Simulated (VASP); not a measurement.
# What PBE and r²SCAN cost for YB6

The system is a crystal of composition YB6. A relaxation of cell and atoms at the r²SCAN+rVV10 level (7 atoms, 10×10×10 k mesh) took 5.9 min in VASP, with 8 MPI ranks on an Intel Xeon 6975P-C (Granite Rapids).

Starting cell: 7 atoms, space group Pm-3m, edges of 4.113 Å, angles of 90°, 9.94 Å³ per atom. Relaxations of cell and atoms, computed with VASP 6.6.1. Settings: no spin polarisation.
- LDA (plane waves to 600 eV with PAW (B, Y_sv); 12×12×12 mesh): 34 min with 1 MPI rank on an AMD EPYC 7R43 (Zen 3); relaxed volume 9.43 Å³/atom, no gap
- PBE (plane waves to 600 eV with PAW (B, Y_sv); 12×12×12 mesh): 11 min with 1 MPI rank on an Intel Xeon Platinum 8259CL (Cascade Lake); relaxed volume 9.83 Å³/atom, no gap
- r²SCAN+rVV10 (plane waves to 520 eV with PAW (B, Y_sv); 10×10×10 mesh): 5.9 min with 8 MPI ranks on an Intel Xeon 6975P-C (Granite Rapids); relaxed volume 9.74 Å³/atom, no gap

No ratio to PBE is drawn for r²SCAN+rVV10, since the runs differ in hardware and settings.

The r²SCAN+rVV10 run was launched with `mpirun -np 8 vasp_std > vasp.out`.

Each time is the wall time of a single run on a shared host, where other jobs can slow it. Results belong to these settings; their convergence is not shown here.
